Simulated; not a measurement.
# H2SO2: results and run times by method

H2SO2 has 5 atoms, and is taken here as neutral and with spin multiplicity 1. A run at the CCSD(T)/def2-TZVPP level (132 basis functions) took 11 s, on 2 threads of an Arm Neoverse V2.

Neighbour distances: S–O 1.49 Å, O–H 0.96 Å. No bond of normal length joins H2O and SO, which come within 2.26 Å. Single points, computed with an electronic-structure code. Settings: def2-TZVPP (132 functions). Each one ran with 2 threads of an Arm Neoverse V2.

| Method | Energy (hartree) | Correlation energy (hartree) | HOMO–LUMO gap (eV) | Wall time | Notes |
| --- | --- | --- | --- | --- | --- |
| PBE-D4 | −549.52687 | – | – | 1.0 s |  |
| r²SCAN-D4 | −549.74036 | – | – | 2.0 s |  |
| B3LYP-D4 | −549.86637 | – | – | 1.1 s |  |
| PBE0-D4 | −549.54241 | – | 2.62 | 1.0 s |  |
| ωB97M-V | −549.77756 | – | – | 3.4 s |  |
| CCSD(T) | −549.11619 | −0.71426 | – | 11 s | 7 frozen orbitals |

On like hardware and at like settings, r²SCAN-D4 took about 2.0 times as long as PBE-D4, ωB97M-V about 3.4 times and CCSD(T) about 11 times.

The CCSD(T) run was launched with `dft run in.yaml --threads 2 --pin off --events-out ev --progress --plain --max-ram 4352MiB`.

Times are wall-clock times, each measured once on a host shared with other jobs, which makes it rough. The program was a development build of December 2026, and later builds may differ in speed. Unless noted, its times include a search for a lower state from other starts. The results hold for the settings shown, and need not be converged.
